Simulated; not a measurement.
# What r²SCAN and CCSD(T) cost for C5H12AlN

C5H12AlN (SMILES CC(C)CC#[N+][AlH3-]) has 19 atoms, and is taken here as neutral and with spin multiplicity 1. A run at the CCSD(T)/def2-SVP level (162 basis functions) finished in 45 s, on 4 threads of an Arm Neoverse V2. Every run below took under a minute.

Neighbour distances include: Al–N 2.02 Å, C–N 1.17 Å, C–C 1.45 to 1.56 Å, Al–H 1.61 to 1.62 Å. Single points, computed with an electronic-structure code. Hardware for each run: 4 threads of an Arm Neoverse V2.

| Method | Basis | Energy (hartree) | Correlation energy (hartree) | Wall time | Notes |
| --- | --- | --- | --- | --- | --- |
| MP2 | def2-TZVPP (396 functions) | −493.93328 | −1.14287 | 11 s | 11 frozen orbitals |
| CCSD(T) | def2-SVP (162 functions) | −493.48511 | −1.05463 | 45 s | 11 frozen orbitals |

No ratio is drawn from the two times, since the runs differ in settings.

Another geometry was used too. Neighbour distances include: Al–N 1.99 Å, C–N 1.15 Å, C–C 1.42 to 1.55 Å, Al–H 1.56 to 1.58 Å. Single point, computed with an electronic-structure code. Settings: def2-SVP (162 functions); no search from other starts. r²SCAN-D4 took 2.2 s on 4 threads of an Arm Neoverse V2. Result: energy −494.46761 hartree.

The CCSD(T)/def2-SVP run was launched with `dft run input.yaml --threads 4 --pin off --max-ram 7830MiB --events-out events.jsonl --progress --plain --runs-dir runs`.

Each time is the wall time of a single run on a shared host, where other jobs can slow it. The times of the program are those of a development build of December 2026. Unless noted, its times include a search for a lower state from other starts. Results belong to these settings; their convergence is not shown here.
